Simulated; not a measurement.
# KLiBr2: results and run times by method

The system is a crystal of composition KLiBr2. A run at the HSE06 level (4 atoms, 4×4×2 k mesh) took 12 s, on 4 threads of an Arm Neoverse V1.

Cell: 4 atoms, space group P4/mmm, edges of 4.395, 4.395 and 6.206 Å, angles of 90°, 29.97 Å³ per atom. Single points with forces and stress, computed with an electronic-structure code. Settings: plane waves to 420 eV with PAW; no spin polarisation. Each one ran with 4 threads of an Arm Neoverse V1.
- PBE (4×4×4 mesh): 0.86 s; gap 3.97 eV, pressure 0.5 GPa
- HSE06 (4×4×2 mesh): 12 s; gap 5.13 eV, pressure 0.3 GPa

No cost ratio is given, since the runs differ in settings.

The HSE06 run was launched with `dft run input.yaml --threads 4 --pin off --max-ram 3686MiB --backend cpu --events-out ev --progress --plain --runs-dir out`.

Each time is the wall time of a single run on a shared host, where other jobs can slow it. The program was a development build of December 2026, and later builds may differ in speed. Gaps are read on the k mesh, which can miss the band edges. Results belong to these settings; their convergence is not shown here.
